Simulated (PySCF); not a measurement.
How long does CCSD(T) take for C2H8SZn?

C2H8SZn has 12 atoms, and is taken here as neutral and with spin multiplicity 1. A run at the CCSD(T)/def2-TZVP level (195 basis functions) needed 12 min in PySCF, on 2 threads of an Intel Xeon 6975P-C (Granite Rapids).

Neighbour distances: Zn–C 1.95 Å, S–H 1.34 Å, C–H 1.09 Å. No bond of normal length joins C2H6Zn and H2S, which come within 3.02 Å. Single points, run with PySCF 2.14.0. Settings: density fitting. Hardware for each run: 2 threads of an Intel Xeon 6975P-C (Granite Rapids).

Method     Basis                       Energy (hartree)  Correlation energy (hartree)  HOMO–LUMO gap (eV)  Dipole (D)  Wall time  Notes
PBE-D4     def2-TZVPP (280 functions)  −2258.09541       –                             4.84                1.70        19 s
SVWN5      def2-TZVPP (280 functions)  −2253.61011       –                             4.93                1.73        14 s
r²SCAN-D4  def2-TZVPP (280 functions)  −2258.55739       –                             5.38                1.74        32 s
B3LYP-D4   def2-TZVPP (280 functions)  −2258.74307       –                             6.45                1.67        17 s
PBE0-D4    def2-TZVPP (280 functions)  −2258.16245       –                             6.99                1.71        17 s
ωB97M-V    def2-TZVPP (280 functions)  −2258.46684       –                             10.55               1.66        79 s
B2PLYP     def2-TZVPP (280 functions)  −2258.25789       –                             –                   –           16 s       12 frozen orbitals
MP2        def2-TZVPP (280 functions)  −2257.16259       −1.41381                      –                   –           4.5 s      12 frozen orbitals
CCSD(T)    def2-TZVP (195 functions)   −2256.97811       −1.23300                      –                   –           12 min     12 frozen orbitals

On like hardware and at like settings, ωB97M-V/def2-TZVPP took about 4.1 times as long as PBE-D4/def2-TZVPP, B2PLYP/def2-TZVPP about 0.84 times and MP2/def2-TZVPP about 0.24 times. A ratio under one can come from fewer iterations or a quieter host. No ratio to PBE-D4/def2-TZVPP is drawn for CCSD(T)/def2-TZVP, since the runs differ in settings.

The CCSD(T)/def2-TZVP run was launched with:
    python input.py

Each time is the wall time of a single run on a host shared with other jobs, which makes it rough. Results belong to these settings; their convergence is not shown here.
